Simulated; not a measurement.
# How long does CCSD(T) take for CLiSSe?

CLiSSe (SMILES [Se][C]1=[S+][Li-]1) has 4 atoms, and is taken here as neutral and with spin multiplicity 2. A run at the CCSD(T)/def2-SVP level (73 basis functions) needed 27 s, on 1 thread of an Intel Xeon at 2.5 GHz (Skylake/Cascade Lake).

Neighbour distances: C–Se 1.76 Å, C–S 1.67 Å, Li–S 2.27 Å, Li–C 2.04 Å. Single points, run with an electronic-structure code. Settings: unrestricted. Each one ran with 1 thread of an Intel Xeon at 2.5 GHz (Skylake/Cascade Lake).
- MP2 (def2-TZVPP, 140 functions; 15 frozen orbitals): 30 s; energy −2843.33320 hartree, correlation energy −0.62315 hartree
- CCSD(T) (def2-SVP, 73 functions; 15 frozen orbitals): 27 s; energy −2842.74508 hartree, correlation energy −0.52158 hartree

No cost ratio is given, since the runs differ in settings.

Another geometry was used too. Neighbour distances: C–Se 1.76 Å, C–S 1.67 Å, Li–S 2.33 Å, Li–C 2.03 Å. Single point, run with an electronic-structure code. Settings: def2-SVP (73 functions); unrestricted; no search from other starts. r²SCAN-D4 took 7.5 s on 1 thread of an Intel Xeon at 2.5 GHz (Skylake/Cascade Lake). Result: energy −2844.86420 hartree.

The CCSD(T)/def2-SVP run was launched with `dft run input.yaml --threads 1 --pin off --max-ram 2610MiB --events-out events.jsonl --progress --plain --runs-dir runs`.

Times are wall-clock times, each measured once on a shared host, where other jobs can slow it. The program was a development build of December 2026, and later builds may differ in speed. Unless noted, its times include a search for a lower state from other starts. The results hold for the settings shown, and need not be converged.
